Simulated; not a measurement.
CH4SSi: results and run times by method

CH4SSi has 7 atoms, and is taken here with a charge of +1 and with spin multiplicity 2. A run at the CCSD(T)/def2-TZVPP level (171 basis functions) needed 99 s, on 2 threads of an AMD EPYC 7R43 (Zen 3).

Neighbour distances include: Si–S 2.09 Å, C–S 1.86 Å, Si–C 1.84 Å, Si–H 1.48 Å. Single points, run with an electronic-structure code. Hardware for each run: 2 threads of an AMD EPYC 7R43 (Zen 3).

Method     Basis                       Energy (hartree)  Correlation energy (hartree)  Wall time  Notes
PBE-D4     def2-TZVPP (171 functions)  −727.51967        –                             8.0 s      unrestricted
r²SCAN-D4  def2-TZVPP (171 functions)  −727.81469        –                             18 s       unrestricted
B3LYP-D4   def2-TZVPP (171 functions)  −727.93694        –                             11 s       unrestricted
PBE0-D4    def2-TZVPP (171 functions)  −727.58459        –                             11 s       unrestricted
ωB97M-V    def2-TZVPP (171 functions)  −727.81944        –                             29 s       unrestricted
B2PLYP     def2-TZVPP (171 functions)  −727.60206        –                             15 s       11 frozen orbitals; unrestricted
MP2        def2-QZVPP (317 functions)  −726.86547        −0.45136                      68 s       11 frozen orbitals; unrestricted
RPA@HF     def2-SVPD (103 functions)   −726.53235        −0.42866                      12 s       11 frozen orbitals; restricted open-shell
CCSD(T)    def2-TZVPP (171 functions)  −726.87766        −0.48570                      99 s       11 frozen orbitals; unrestricted

No ratio to PBE-D4/def2-TZVPP is drawn for the higher levels, because of different settings or searches for a lower state.

The CCSD(T)/def2-TZVPP run was launched with:
    dft run in.yaml --threads 2 --pin off --events-out ev --progress --plain --max-ram 4352MiB

Times are wall-clock times, each measured once on a host shared with other jobs, which makes it rough. The program was a development build of December 2026, and later builds may differ in speed. Unless noted, its times include a search for a lower state from other starts. The results hold for the settings shown, and need not be converged.
